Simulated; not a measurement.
How long does r²SCAN take for Sn2Sb3Te2?

The system is a crystal of composition Sn2Sb3Te2. A run at the r²SCAN level (7 atoms, 12×12×12 k mesh) finished in 82 s, on 1 thread of an AMD EPYC 9R45 (Zen 5). Every run below took under five minutes.

Cell: 7 atoms, space group R-3m, edges of 13.625 Å, angles of 18.3°, 31.16 Å³ per atom. Single points with forces and stress, computed with an electronic-structure code. Settings: a 12×12×12 k mesh; no spin polarisation. Each one ran with 1 thread of an AMD EPYC 9R45 (Zen 5).

Method  Basis        Gap (eV)  Pressure (GPa)  Largest force (eV/Å)  Wall time  Notes
PBE     PAW, 420 eV  none      0.0             0.001                 3.2 min    also bands on a path, DOS, Bader charges, populations and fields on a grid
r²SCAN  PAW, 500 eV  none      −1.1            0.251                 82 s

No cost ratio is given, since the runs differ in settings.

The r²SCAN run was launched with:
    dft run input.yaml --threads 1 --pin off --max-ram 2560MiB --backend cpu --events-out ev --progress --plain --runs-dir out

Each time is the wall time of a single run on a shared host, where other jobs can slow it. The times of the program are those of a development build of December 2026. The results hold for the settings shown, and need not be converged.
